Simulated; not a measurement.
# Timings for LaCO: PBE, HSE06 and more

The system is a crystal of composition LaCO. A run at the HSE06 level (6 atoms, 4×4×2 k mesh) needed 62 s, on 4 threads of an Arm Neoverse V1. Every run below took under five minutes.

Cell: 6 atoms, space group C2/m, edges of 4.070, 4.070 and 7.351 Å, angles of 94.8°, 94.8° and 58.9°, 17.30 Å³ per atom. Single points with forces, stress and bands on a path, run with an electronic-structure code. Settings: no spin polarisation. Each one ran with 4 threads of an Arm Neoverse V1.

| Method | Basis | k mesh | Gap (eV) | Pressure (GPa) | Largest force (eV/Å) | Wall time | Notes |
| --- | --- | --- | --- | --- | --- | --- | --- |
| PBE | PAW, 420 eV | 8×8×4 | 3.01 | 1.0 | 0.647 | 4.8 s |  |
| r²SCAN | PAW, 500 eV | 8×8×4 | 3.39 | 0.0 | 0.002 | 14 s | also fields on a grid |
| HSE06 | PAW, 420 eV | 4×4×2 | 4.42 | −1.1 | 0.327 | 62 s |  |
| PBE0 | PAW, 420 eV | 4×4×2 | 5.17 | −1.0 | 0.368 | 58 s |  |

No ratio to PBE is drawn for r²SCAN, HSE06 or PBE0, since the runs differ in settings.

Starting cell: 6 atoms, space group C2/m, edges of 4.073, 4.073 and 7.381 Å, angles of 94.4°, 94.4° and 59.1°, 17.44 Å³ per atom. Relaxations of cell and atoms, computed with an electronic-structure code. Settings: a 6×6×4 k mesh; no spin polarisation. Hardware for each run: 4 threads of an Arm Neoverse V1.

| Method | Basis | Relaxed volume (Å³/atom) | Gap (eV) | Wall time |
| --- | --- | --- | --- | --- |
| LDA | PAW, 420 eV | 16.35 | 2.83 | 24 s |
| r²SCAN | PAW, 500 eV | 17.30 | 3.39 | 48 s |

No ratio is drawn from the two times, since the runs differ in settings.

The HSE06 run was launched with `dft run input.yaml --threads 4 --pin off --max-ram 4608MiB --backend cpu --events-out ev --progress --plain --runs-dir out`.

Times are wall-clock times, each measured once on a host shared with other jobs, which makes it rough. The program was a development build of December 2026, and later builds may differ in speed. Gaps are read on the k mesh, which can miss the band edges. The results hold for the settings shown, and need not be converged.
